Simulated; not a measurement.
Zr7CoO16: results and run times by method

The system is a supercell of composition Zr7CoO16 with a charge of −1 per cell. A run at the HSE06 level (24 atoms, 1×1×1 shifted k mesh) took 24 s, on 8 threads of an Intel Xeon Platinum 8259CL (Cascade Lake), building on an earlier run. Every run below took under a minute.

Cell: 24 atoms, edges of 7.358 Å, angles of 121°, 121° and 88.2°, 11.55 Å³ per atom. Single points with forces, run with an electronic-structure code. Settings: a 1×1×1 shifted k mesh; no spin polarisation. Hardware for each run: 8 threads of an Intel Xeon Platinum 8259CL (Cascade Lake).

Method  Basis                         Gap (eV)  Largest force (eV/Å)  Wall time  Notes
PBE     PAW (an earlier set), 550 eV  1.39      0.009                 3.8 s
r²SCAN  PAW (an earlier set), 500 eV  2.22      0.179                 5.4 s
HSE06   PAW (an earlier set), 420 eV  4.32      0.341                 24 s       started from an earlier run; also populations and analysis of states

No ratio to PBE is drawn for r²SCAN or HSE06, since the runs differ in settings.

The HSE06 run was launched with:
    dft run input.yaml --threads 8 --pin off --max-ram 18841MiB --backend cpu --events-out ev --progress --plain --runs-dir out

Each time is the wall time of a single run on a host shared with other jobs, which makes it rough. The times of the program are those of a development build of December 2026. Gaps lie between the cell's highest filled and lowest empty level on the k mesh. The 1×1×1 mesh is coarse, and a denser one would cost more. Results belong to these settings; their convergence is not shown here.
